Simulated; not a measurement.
AlBSiH4S at 11 levels of theory: results, times and hardware

AlBSiH4S (SMILES [BH2][Al]1[SiH2][S]1) has 8 atoms, and is taken here as neutral and with spin multiplicity 1. A run at the CCSD(T)/def2-TZVPP level (213 basis functions) finished in 55 s, on 2 threads of an Arm Neoverse V2. Every run below took under a minute.

Neighbour distances include: Si–S 2.18 Å, Al–S 2.19 Å, Al–Si 2.34 Å, Al–B 2.10 Å. Single points, computed with an electronic-structure code. Hardware for each run: 2 threads of an Arm Neoverse V2.

Method      Basis                       Energy (hartree)  Correlation energy (hartree)  HOMO–LUMO gap (eV)  Dipole (D)  Wall time  Notes
LDA         def2-TZVPP (213 functions)  −953.50391        –                             1.65                –           1.5 s
BLYP-D4     def2-TZVPP (213 functions)  −957.39324        –                             1.78                –           2.9 s
B97M-V      def2-TZVPP (213 functions)  −957.18073        –                             2.06                –           11 s
r²SCAN-D4   def2-TZVPP (213 functions)  −957.30222        –                             2.18                1.93        6.0 s      also forces
HSE06-D4    def2-TZVPP (213 functions)  −956.97028        –                             2.73                –           4.2 s
PBE0-D4     def2-TZVPP (213 functions)  −956.99254        –                             3.48                –           3.6 s
r²SCANh-D4  def2-TZVPP (213 functions)  −957.29621        –                             2.80                –           6.0 s
B2PLYP      def2-TZVPP (213 functions)  −957.00272        –                             –                   –           6.5 s      16 frozen orbitals
MP2         def2-QZVPP (387 functions)  −955.95128        −0.49333                      –                   –           19 s       16 frozen orbitals
RPA@PBE     def2-TZVPP (213 functions)  −956.23079        −0.85827                      –                   –           5.5 s      16 frozen orbitals
CCSD(T)     def2-TZVPP (213 functions)  −955.96596        −0.53551                      –                   –           55 s       16 frozen orbitals

At the same numerical settings on the same kind of machine, B2PLYP/def2-TZVPP took about 4.3 times as long as LDA/def2-TZVPP, RPA@PBE/def2-TZVPP about 3.6 times and CCSD(T)/def2-TZVPP about 36 times. No ratio to LDA/def2-TZVPP is drawn for r²SCAN-D4/def2-TZVPP or MP2/def2-QZVPP, since the runs differ in settings.

The CCSD(T)/def2-TZVPP run was launched with:
    dft run in.yaml --threads 2 --pin off --events-out ev --progress --plain --max-ram 4352MiB

Each time is the wall time of a single run on a host shared with other jobs, which makes it rough. The times of the program are those of a development build of December 2026. Unless noted, its times include a search for a lower state from other starts. Results belong to these settings; their convergence is not shown here.
